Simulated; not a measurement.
# Timings for ZrOCl: PBE, CCSD(T) and more

ZrOCl has 3 atoms, and is taken here with a charge of +1 and with spin multiplicity 3, which need not be its ground state. A run at the CCSD(T)/def2-SVP level (63 basis functions) needed 99 s, on 1 thread of an AMD EPYC 7R13 (Zen 3). Every run below took under five minutes.

Neighbour distances: Zr–Cl 2.35 Å, Zr–O 1.72 Å. Single points, computed with an electronic-structure code. Settings: def2-SVP (63 functions); unrestricted; core potential. Each run used 1 thread of an AMD EPYC 7R13 (Zen 3).

| Method | Energy (hartree) | Correlation energy (hartree) | Wall time | Notes |
| --- | --- | --- | --- | --- |
| PBE | −581.72303 | – | 20 s |  |
| r²SCAN | −581.92588 | – | 49 s |  |
| HF | −580.43010 | – | 8.5 s |  |
| B3LYP | −581.98919 | – | 6.5 s |  |
| PBE0 | −581.71573 | – | 7.0 s |  |
| ωB97M-V | −581.82483 | – | 31 s |  |
| B2PLYP | −581.58555 | – | 12 s | 10 frozen orbitals |
| RPA@PBE | −580.98622 | −0.64572 | 20 s | 10 frozen orbitals |
| CCSD(T) | −580.80912 | −0.37902 | 99 s | 10 frozen orbitals |

No ratio to PBE is drawn for the higher levels, because of searches for a lower state. The T1 diagnostic reaches 0.065, so coupled cluster is less dependable here than usual.

The CCSD(T) run was launched with `dft run in.yaml --threads 1 --pin off --events-out ev --progress --plain --max-ram 4096MiB --backend cpu`.

Each time is the wall time of a single run on a host shared with other jobs, which makes it rough. The program was a development build of December 2026, and later builds may differ in speed. Unless noted, its times include a search for a lower state from other starts. The results hold for the settings shown, and need not be converged.
